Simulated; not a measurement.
# Timings for BaAl2O4: PBE and r²SCAN

The system is a crystal of composition BaAl2O4. A run at the r²SCAN level (14 atoms, 5×5×3 k mesh) needed 86 s, on 1 thread of an Arm Neoverse V1. Every run below took under five minutes.

Cell: 14 atoms, space group C2, edges of 5.267, 5.267 and 8.970 Å, angles of 90.6°, 90.6° and 60.3°, 15.43 Å³ per atom. Single points with forces, stress, populations and field gradients, computed with an electronic-structure code. Settings: a 5×5×3 k mesh; no spin polarisation. Each one ran with 1 thread of an Arm Neoverse V1.
- PBE (plane waves to 420 eV with PAW): 42 s; gap 3.96 eV, pressure −0.4 GPa, largest force 0.153 eV/Å
- r²SCAN (plane waves to 500 eV with PAW): 86 s; gap 4.43 eV, pressure −3.7 GPa, largest force 0.215 eV/Å

No ratio is drawn from the two times, since the runs differ in settings.

The r²SCAN run was launched with `dft run input.yaml --threads 1 --pin off --max-ram 2560MiB --backend cpu --events-out ev --progress --plain --runs-dir out`.

Each time is the wall time of a single run on a host shared with other jobs, which makes it rough. The program was a development build of December 2026, and later builds may differ in speed. Gaps are read on the k mesh, which can miss the band edges. Results belong to these settings; their convergence is not shown here.
